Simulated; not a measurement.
What PBE and r²SCAN cost for CaB12

The system is a crystal of composition CaB12. A run at the r²SCAN level (13 atoms, 10×10×10 k mesh) finished in 22 s, on 4 threads of an Intel Xeon Platinum 8259CL (Cascade Lake). Every run below took under a minute.

Cell: 13 atoms, space group Fm-3m, edges of 5.314 Å, angles of 60°, 8.16 Å³ per atom. Single points with forces and stress, run with an electronic-structure code. Settings: no spin polarisation. Each run used 4 threads of an Intel Xeon Platinum 8259CL (Cascade Lake).

Method  Basis        k mesh    Gap (eV)  Pressure (GPa)  Largest force (eV/Å)  Wall time  Notes
PBE     PAW, 420 eV  4×4×4     none      −0.1            0.023                 0.75 s
r²SCAN  PAW, 500 eV  10×10×10  none      −0.6            0.002                 22 s       also bands on a path, DOS and populations

No cost ratio is given, since the runs differ in settings.

The r²SCAN run was launched with:
    dft run input.yaml --threads 4 --pin off --max-ram 8192MiB --backend cpu --events-out ev --progress --plain --runs-dir out

Times are wall-clock times, each measured once on a host shared with other jobs, which makes it rough. The times of the program are those of a development build of December 2026. The results hold for the settings shown, and need not be converged.
